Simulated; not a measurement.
CH3MgP at 2 levels of theory: results, times and hardware

CH3MgP has 6 atoms, and is taken here as neutral and with spin multiplicity 1. A run at the r²SCAN-D4/def2-SVP level (65 basis functions) finished in 1.1 s, on 2 threads of an Arm Neoverse V1. Every run below took under ten seconds.

Neighbour distances: C–P 1.55 Å, Mg–C 2.62 Å, Mg–H 1.63 Å, C–H 1.06 Å. Single points, run with an electronic-structure code. Each run used 2 threads of an Arm Neoverse V1.

Method     Basis                    Energy (hartree)  Wall time  Notes
r²SCAN-D4  def2-SVP (65 functions)  −580.93785        1.1 s      no search from other starts
HF         STO-3G (26 functions)    −573.01295        0.08 s

No cost ratio is given, since the runs differ in settings.

The r²SCAN-D4/def2-SVP run was launched with:
    dft run input.yaml --threads 2 --pin off --max-ram 4350MiB --events-out events.jsonl --progress --plain --runs-dir runs

Each time is the wall time of a single run on a shared host, where other jobs can slow it. The times of the program are those of a development build of December 2026. Unless noted, its times include a search for a lower state from other starts. The results hold for the settings shown, and need not be converged.
